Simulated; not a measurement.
# What PBE and CCSD(T) cost for Si2H6S

Si2H6S has 9 atoms, and is taken here as neutral and with spin multiplicity 1. A run at the CCSD(T)/def2-TZVPP level (210 basis functions) took 91 s, on 2 threads of an Intel Xeon at 2.5 GHz.

Neighbour distances: Si–S 2.42 Å, Si–Si 2.30 Å, S–H 1.34 to 1.35 Å, Si–H 1.50 to 1.52 Å. Single points, computed with an electronic-structure code. Settings: def2-TZVPP (210 functions). Hardware for each run: 2 threads of an Intel Xeon at 2.5 GHz.

| Method | Energy (hartree) | Correlation energy (hartree) | HOMO–LUMO gap (eV) | Wall time | Notes |
| --- | --- | --- | --- | --- | --- |
| PBE-D4 | −980.26685 | – | – | 4.6 s |  |
| r²SCAN-D4 | −980.65271 | – | – | 8.5 s |  |
| B3LYP-D4 | −980.81396 | – | – | 7.5 s |  |
| PBE0-D4 | −980.35461 | – | 4.32 | 7.5 s |  |
| ωB97M-V | −980.64854 | – | – | 20 s |  |
| CCSD(T) | −979.35896 | −0.53314 | – | 91 s | 15 frozen orbitals |

At the same numerical settings on the same kind of machine, r²SCAN-D4 took about 1.9 times as long as PBE-D4, ωB97M-V about 4.4 times and CCSD(T) about 20 times.

The CCSD(T) run was launched with `dft run in.yaml --threads 2 --pin off --events-out ev --progress --plain --max-ram 4352MiB`.

Times are wall-clock times, each measured once on a shared host, where other jobs can slow it. The times of the program are those of a development build of December 2026. Unless noted, its times include a search for a lower state from other starts. Results belong to these settings; their convergence is not shown here.
